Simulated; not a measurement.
# Rh2In: results and run times by method

The system is a crystal of composition Rh2In. A run at the r²SCAN level (12 atoms, 6×8×4 k mesh) needed 2.6 min, on 1 thread of an Intel Xeon Platinum 8259CL (Cascade Lake).

Cell: 12 atoms, space group Pnma, edges of 5.604, 4.149 and 8.303 Å, angles of 90°, 16.09 Å³ per atom. Single points with forces and stress, run with an electronic-structure code. Settings: a 6×8×4 k mesh; no spin polarisation. Each one ran with 1 thread of an Intel Xeon Platinum 8259CL (Cascade Lake).
- PBE (plane waves to 420 eV with PAW; also bands on a path, DOS, populations and fields on a grid): 5.3 min; no gap, pressure 0.0 GPa, largest force 0.008 eV/Å
- r²SCAN (plane waves to 500 eV with PAW): 2.6 min; no gap, pressure −5.1 GPa, largest force 0.061 eV/Å

No cost ratio is given, since the runs differ in settings.

The r²SCAN run was launched with `dft run input.yaml --threads 1 --pin off --max-ram 2560MiB --backend cpu --events-out ev --progress --plain --runs-dir out`.

Each time is the wall time of a single run on a shared host, where other jobs can slow it. The program was a development build of December 2026, and later builds may differ in speed. Results belong to these settings; their convergence is not shown here.
